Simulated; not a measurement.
# The cost of calculations on C2H5NTe

C2H5NTe has 9 atoms, and is taken here with a charge of +1 and with spin multiplicity 2. A run at the ωB97M-V/x2c-TZVPPall level (223 basis functions) finished in 77 s, on 4 threads of an Arm Neoverse V1. Every run below took under five minutes.

Neighbour distances include: C–Te 2.16 Å, C–N 1.27 Å, C–C 1.48 Å, Te–H 1.66 Å. Single point with forces, computed with an electronic-structure code. Settings: ANO-RCC-VTZP (228 functions); unrestricted. PBE-D3(BJ)-ATM took 16 s on 4 threads of an Arm Neoverse V1. Result: energy −6926.92523 hartree.

Another geometry was used too. Neighbour distances include: C–Te 2.25 Å, C–N 1.13 Å, C–C 1.51 Å, Te–H 1.79 Å. The geometry need not be a minimum. Single point with forces, run with an electronic-structure code. Settings: x2c-TZVPPall (223 functions); unrestricted. ωB97M-V took 77 s on 4 threads of an Arm Neoverse V1. Result: energy −6927.04039 hartree.

The ωB97M-V/x2c-TZVPPall run was launched with `dft run in.yaml --threads 4 --pin off --events-out ev --progress --plain --max-ram 10444MiB`.

Each time is the wall time of a single run on a shared host, where other jobs can slow it. The program was a development build of December 2026, and later builds may differ in speed. Unless noted, its times include a search for a lower state from other starts. The results hold for the settings shown, and need not be converged.
